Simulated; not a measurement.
# How long does HSE06 take for Zn12HS12?

The system is a supercell of composition Zn12HS12. A run at the HSE06 level (25 atoms, 1×1×1 shifted k mesh) finished in 16 s, on one NVIDIA H100 GPU and 4 threads of an AMD EPYC 7R13 (Zen 3). Every run below took under a minute.

Cell: 25 atoms, edges of 7.575, 7.575 and 11.362 Å, angles of 60°, 18.44 Å³ per atom. Single points with forces, populations and analysis of states, run with an electronic-structure code. Settings: a 1×1×1 shifted k mesh; spin-polarised; symmetry off.

| Method | Basis | Gap (eV) | Largest force (eV/Å) | Net moment (μB) | Wall time | Hardware |
| --- | --- | --- | --- | --- | --- | --- |
| r²SCAN | PAW, 500 eV | 1.76 | 0.115 | 1.00 | 40 s | 4 threads, AMD EPYC 7R13 (Zen 3) |
| HSE06 | PAW, 420 eV | – | 0.239 | – | 16 s | 1 × NVIDIA H100 + 4 threads, AMD EPYC 7R13 (Zen 3) |

No cost ratio is given, since the runs differ in hardware and settings. At one k point in this cell, the results of HSE06 may be off.

The HSE06 run was launched with `dft run in.yaml --threads 4 --pin off --max-ram 42750MiB --runs-dir r --events-out ev --progress --plain --backend cuda --devices 0, --max-vram 37GiB`.

Each time is the wall time of a single run on a host shared with other jobs, which makes it rough. Other jobs may have used the GPU too. The program was a development build of December 2026, and later builds may differ in speed. With spin, its times can include a search for a lower state. Gaps lie between the cell's highest filled and lowest empty level on the k mesh. The 1×1×1 mesh is coarse, and a denser one would cost more. The results hold for the settings shown, and need not be converged.
